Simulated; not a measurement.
# The cost of calculations on C2H7GeIn

C2H7GeIn (SMILES [CH3][GeH]([CH3])[In]) has 11 atoms, and is taken here as neutral and with spin multiplicity 3, which need not be its ground state. A run at the PBE0/def2-TZVPD level (247 basis functions) took 2.8 min, on 2 threads of an Intel Xeon at 2.5 GHz (Skylake/Cascade Lake).

Neighbour distances: In–Ge 2.82 Å, Ge–C 2.00 Å, Ge–H 1.58 Å, C–H 1.11 Å. Single point, computed with an electronic-structure code. Settings: def2-TZVPD (247 functions); unrestricted; core potential. PBE0 took 2.8 min on 2 threads of an Intel Xeon at 2.5 GHz (Skylake/Cascade Lake). Result: energy −2347.19094 hartree.

Another geometry was used too. Neighbour distances: In–Ge 2.73 Å, Ge–C 2.04 Å, Ge–H 1.55 Å, C–H 1.09 to 1.10 Å. Single point, computed with an electronic-structure code. Settings: def2-SVP (121 functions); unrestricted; no search from other starts; core potential. r²SCAN-D4 took 14 s on 2 threads of an Intel Xeon at 2.5 GHz (Skylake/Cascade Lake). Result: energy −2347.17422 hartree.

The PBE0/def2-TZVPD run was launched with `dft run input.yaml --threads 2 --pin off --max-ram 4350MiB --events-out events.jsonl --progress --plain --runs-dir runs`.

Times are wall-clock times, each measured once on a host shared with other jobs, which makes it rough. The program was a development build of December 2026, and later builds may differ in speed. Unless noted, its times include a search for a lower state from other starts. The results hold for the settings shown, and need not be converged.
